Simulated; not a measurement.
# How long does B3LYP take for C2H4N2O?

C2H4N2O (SMILES NC1N=C1O) has 9 atoms, and is taken here as neutral and with spin multiplicity 1. A geometry optimisation at the B3LYP-D4/def2-SVP level (90 basis functions) finished in 24 s, on 1 thread of an Intel Xeon 6975P-C (Granite Rapids). Every run below took under a minute.

Neighbour distances at the start include: C–O 1.28 Å, C–N 1.23 to 1.65 Å, C–C 1.46 Å, O–H 1.00 Å. Geometry optimisations, run with an electronic-structure code.
- B3LYP-D4 (def2-SVP, 90 functions): 24 s on 1 thread of an Intel Xeon 6975P-C (Granite Rapids); energy −263.08366 hartree, dipole 0.89 D
- PBE0-D4 (6-31G*, 83 functions): 28 s on 1 thread of an Arm Neoverse V2; energy −262.97650 hartree, dipole 0.93 D

No cost ratio is given, since the runs differ in hardware and settings.

The B3LYP-D4/def2-SVP run was launched with `dft run input.yaml --threads 1 --pin off --max-ram 2048MiB --backend cpu --events-out ev --progress --plain --runs-dir out`.

Times are wall-clock times, each measured once on a host shared with other jobs, which makes it rough. The times of the program are those of a development build of December 2026. Unless noted, its times include a search for a lower state from other starts. The results hold for the settings shown, and need not be converged.
